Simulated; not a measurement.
# Timings for TaSiH3O4Cl4: PBE, CCSD(T) and more

TaSiH3O4Cl4 has 13 atoms, and is taken here as neutral and with spin multiplicity 1. A run at the CCSD(T)/def2-TZVPP level needed 33 s, on one NVIDIA H100 GPU and 4 threads of an AMD EPYC 7R13 (Zen 3). Every run below took under a minute.

Neighbour distances include: Ta–Cl 2.30 to 2.38 Å, Ta–Si 3.44 Å, Ta–O 1.83 Å, Si–O 1.63 to 1.71 Å. Single points, run with an electronic-structure code. Settings: def2-TZVPP; core potential. Hardware for each run: one NVIDIA H100 GPU and 4 threads of an AMD EPYC 7R13 (Zen 3).

| Method | Energy (hartree) | Dipole (D) | Wall time | Notes |
| --- | --- | --- | --- | --- |
| LDA | −2481.45706 | 2.14 | 5.3 s | also forces |
| PBE-D4 | −2489.61234 | 2.19 | 4.8 s | also forces |
| B97M-V | −2490.14832 | 2.19 | 6.5 s | also forces |
| r²SCAN-D4 | −2490.53672 | 2.20 | 7.3 s | also forces |
| B3LYP-D4 | −2490.89287 | 2.08 | 5.6 s | also forces |
| PBE0-D4 | −2489.73029 | 2.12 | 6.4 s | also forces |
| ωB97M-V | −2490.50694 | 2.10 | 7.7 s | also forces |
| PBE-QIDH | −2489.16783 | – | 8.8 s |  |
| MP2 | −2487.47723 | – | 5.3 s |  |
| CCSD(T) | −2487.60921 | – | 33 s |  |

No ratio to PBE-D4 is drawn for the higher levels, because of different settings or a GPU on a shared host.

Each time is the wall time of a single run on a shared host, where other jobs can slow it. Other jobs may have used the GPU too. The times of the program are those of a development build of December 2026. Unless noted, its times include a search for a lower state from other starts. Results belong to these settings; their convergence is not shown here.
